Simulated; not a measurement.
# Si2NH3Cl at 2 levels of theory: results, times and hardware

Si2NH3Cl (SMILES [SiH]#[N+][SiH2]Cl) has 7 atoms, and is taken here with a charge of +1 and with spin multiplicity 1. A run at the r²SCAN-D4/def2-SVP level (83 basis functions) finished in 1.6 s, on 2 threads of an Arm Neoverse V2. Every run below took under ten seconds.

Neighbour distances: Si–Cl 1.97 Å, Si–N 1.58 to 1.87 Å, Si–H 1.44 to 1.45 Å. Single points, computed with an electronic-structure code. Each run used 2 threads of an Arm Neoverse V2.
- r²SCAN-D4 (def2-SVP, 83 functions; no search from other starts): 1.6 s; energy −1094.95797 hartree, HOMO–LUMO gap 3.37 eV
- HF (STO-3G, 35 functions): 0.14 s; energy −1081.05255 hartree

No cost ratio is given, since the runs differ in settings.

The r²SCAN-D4/def2-SVP run was launched with `dft run input.yaml --threads 2 --pin off --max-ram 4350MiB --events-out events.jsonl --progress --plain --runs-dir runs`.

Each time is the wall time of a single run on a shared host, where other jobs can slow it. The program was a development build of December 2026, and later builds may differ in speed. Unless noted, its times include a search for a lower state from other starts. Results belong to these settings; their convergence is not shown here.
